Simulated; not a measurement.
# SnSiNH4Cl: results and run times by method

SnSiNH4Cl has 8 atoms, and is taken here as neutral and with spin multiplicity 1. A run at the r²SCAN-D4/def2-SVP level (96 basis functions) needed 5.1 s, on 1 thread of an Arm Neoverse V1.

Neighbour distances include: Sn–Cl 2.59 Å, Sn–N 2.23 Å, Si–Cl 2.15 Å, Si–N 1.68 Å. Single points, computed with an electronic-structure code. Each run used 1 thread of an Arm Neoverse V1.

| Method | Basis | Energy (hartree) | HOMO–LUMO gap (eV) | Wall time | Notes |
| --- | --- | --- | --- | --- | --- |
| r²SCAN-D4 | def2-SVP (96 functions) | −1020.91130 | 3.06 | 5.1 s | no search from other starts; core potential |
| HF | STO-3G (54 functions) | −6759.57743 | – | 0.93 s |  |

No cost ratio is given, since the runs differ in settings.

The r²SCAN-D4/def2-SVP run was launched with `dft run input.yaml --threads 1 --pin off --max-ram 2610MiB --events-out events.jsonl --progress --plain --runs-dir runs`.

Times are wall-clock times, each measured once on a shared host, where other jobs can slow it. The times of the program are those of a development build of December 2026. Unless noted, its times include a search for a lower state from other starts. Results belong to these settings; their convergence is not shown here.
